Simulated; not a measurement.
# CuInBGeH2F at 2 levels of theory: results, times and hardware

CuInBGeH2F has 7 atoms, and is taken here as neutral and with spin multiplicity 1. A run at the r²SCAN-D4/def2-SVP level (127 basis functions) needed 2.3 s, on 2 threads of an Intel Xeon 6975P-C (Granite Rapids). Every run below took under ten seconds.

Neighbour distances include: In–Ge 2.95 Å, Cu–In 3.12 Å, Cu–Ge 2.53 Å, In–F 2.39 Å. Single points, computed with an electronic-structure code. Each one ran with 2 threads of an Intel Xeon 6975P-C (Granite Rapids).

| Method | Basis | Energy (hartree) | HOMO–LUMO gap (eV) | Wall time | Notes |
| --- | --- | --- | --- | --- | --- |
| r²SCAN-D4 | def2-SVP (127 functions) | −4033.00113 | 2.29 | 2.3 s | no search from other starts; core potential |
| HF | STO-3G (75 functions) | −9478.42369 | – | 8.7 s |  |

No ratio is drawn from the two times, since the runs differ in settings.

The r²SCAN-D4/def2-SVP run was launched with `dft run input.yaml --threads 2 --pin off --max-ram 4350MiB --events-out events.jsonl --progress --plain --runs-dir runs`.

Times are wall-clock times, each measured once on a shared host, where other jobs can slow it. The program was a development build of December 2026, and later builds may differ in speed. Unless noted, its times include a search for a lower state from other starts. The results hold for the settings shown, and need not be converged.
